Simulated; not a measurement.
C3H4BrGeNO at 3 levels of theory: results, times and hardware

C3H4BrGeNO (SMILES [GeH3][c]1coc(Br)n1) has 11 atoms, and is taken here as neutral and with spin multiplicity 1. A run at the CCSD(T)/def2-SVP level (154 basis functions) took 88 s, on 2 threads of an Intel Xeon at 2.7 GHz. Every run below took under five minutes.

Neighbour distances include: C–Br 1.86 Å, Ge–C 1.95 Å, C–O 1.36 to 1.37 Å, C–N 1.30 to 1.40 Å. Single points, run with an electronic-structure code. Hardware for each run: 2 threads of an Intel Xeon at 2.7 GHz.

Method   Basis                       Energy (hartree)  Correlation energy (hartree)  Wall time  Notes
MP2      def2-TZVPP (307 functions)  −4894.50827       −1.43403                      23 s       23 frozen orbitals
CCSD(T)  def2-SVP (154 functions)    −4893.46958       −1.25976                      88 s       23 frozen orbitals

No cost ratio is given, since the runs differ in settings.

Another geometry was used too. Neighbour distances include: C–Br 1.85 Å, Ge–C 1.93 Å, C–O 1.34 to 1.35 Å, C–N 1.29 to 1.37 Å. Single point, computed with an electronic-structure code. Settings: def2-SVP (154 functions); no search from other starts. r²SCAN-D4 took 3.9 s on 2 threads of an Intel Xeon at 2.7 GHz. Result: energy −4896.92137 hartree, HOMO–LUMO gap 5.04 eV.

The CCSD(T)/def2-SVP run was launched with:
    dft run input.yaml --threads 2 --pin off --max-ram 5220MiB --events-out events.jsonl --progress --plain --runs-dir runs

Each time is the wall time of a single run on a host shared with other jobs, which makes it rough. The times of the program are those of a development build of December 2026. Unless noted, its times include a search for a lower state from other starts. The results hold for the settings shown, and need not be converged.
